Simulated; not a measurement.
# The cost of calculations on InHOBr2

InHOBr2 (SMILES [OH][In]([Br])[Br]) has 5 atoms, and is taken here as neutral and with spin multiplicity 3, which need not be its ground state. A run at the MP2/def2-SVP level (109 basis functions) took 2.2 min, on 1 thread of an Arm Neoverse V2. Every run below took under five minutes.

Neighbour distances: In–Br 2.43 to 2.45 Å, In–O 1.96 Å, O–H 0.96 Å. Single points, run with an electronic-structure code. Settings: def2-SVP (109 functions); unrestricted; core potential. Hardware for each run: 1 thread of an Arm Neoverse V2.
- PBE: 1.8 min; energy −5412.70829 hartree
- SVWN5: 52 s; energy −5405.61906 hartree
- HF: 2.0 min; energy −5408.75918 hartree
- MP2 (23 frozen orbitals): 2.2 min; energy −5409.44462 hartree, correlation energy −0.68545 hartree

No ratio to PBE is drawn for MP2, because of searches for a lower state.

The MP2 run was launched with `dft run molecule.yaml --threads 1 --pin off --max-ram 2610MiB --events-out events.jsonl --progress --plain --runs-dir runs`.

Times are wall-clock times, each measured once on a shared host, where other jobs can slow it. The times of the program are those of a development build of December 2026. Unless noted, its times include a search for a lower state from other starts. The results hold for the settings shown, and need not be converged.
